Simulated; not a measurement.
# Li3H2: results and run times by method

Li3H2 has 5 atoms, and is taken here with a charge of +1 and with spin multiplicity 3, which need not be its ground state. A run at the PBE0-D4/def2-TZVP level (54 basis functions) finished in 0.45 s, on 4 threads of an Arm Neoverse V1.

Neighbour distances: Li–Li 2.82 to 3.03 Å, Li–H 1.70 to 1.71 Å. Single points, run with an electronic-structure code. Settings: def2-TZVP (54 functions); unrestricted; no search from other starts. Each run used 4 threads of an Arm Neoverse V1.
- PBE-D4 (started from an earlier run): 0.50 s; energy −23.34907 hartree
- r²SCAN-D4 (started from an earlier run): 1.0 s; energy −23.40756 hartree
- PBE0-D4: 0.45 s; energy −23.35759 hartree

No ratio to PBE-D4 is drawn for r²SCAN-D4 or PBE0-D4, because of different settings or a start from an earlier run.

The PBE0-D4 run was launched with `dft run in.yaml --threads 4 --pin off --events-out ev --progress --plain --max-ram 3916MiB`.

Times are wall-clock times, each measured once on a shared host, where other jobs can slow it. The times of the program are those of a development build of December 2026. Results belong to these settings; their convergence is not shown here.
